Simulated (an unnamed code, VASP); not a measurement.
# How long does HSE06 take for Hg10Te10?

The system is a slab of composition Hg10Te10. A run at the HSE06 level (20 atoms, 4×3×1 k mesh) took 58 s in the unnamed code, on one NVIDIA GB300 GPU and 8 threads of an Arm Neoverse V2.

Cell: 20 atoms, edges of 4.603, 6.510 and 33.715 Å, angles of 90°. Single point with forces, populations and analysis of states, computed with the unnamed code. Settings: plane waves to 420 eV with PAW; a 4×3×1 k mesh; no spin polarisation. HSE06 took 58 s on one NVIDIA GB300 GPU and 8 threads of an Arm Neoverse V2. Result: gap 0.54 eV, largest force 0.126 eV/Å.

The cell is the same as above. Single point with forces, stress and fields on a grid, computed with VASP 6.6.1. Settings: plane waves to 400 eV with PAW (Hg, Te); a 6×4×1 k mesh; no spin polarisation; PBEsol. Result: gap 0.02 eV, largest force 0.045 eV/Å.

The HSE06 run was launched with `dft run in.yaml --threads 8 --pin off --max-ram 118750MiB --runs-dir r --events-out ev --progress --plain --backend cuda --devices 0,`.

Each time is the wall time of a single run on a host shared with other jobs, which makes it rough. Other jobs may have used the GPU too. The times of the unnamed code are those of a development build of December 2026. Gaps lie between the cell's highest filled and lowest empty level on the k mesh. The results hold for the settings shown, and need not be converged.
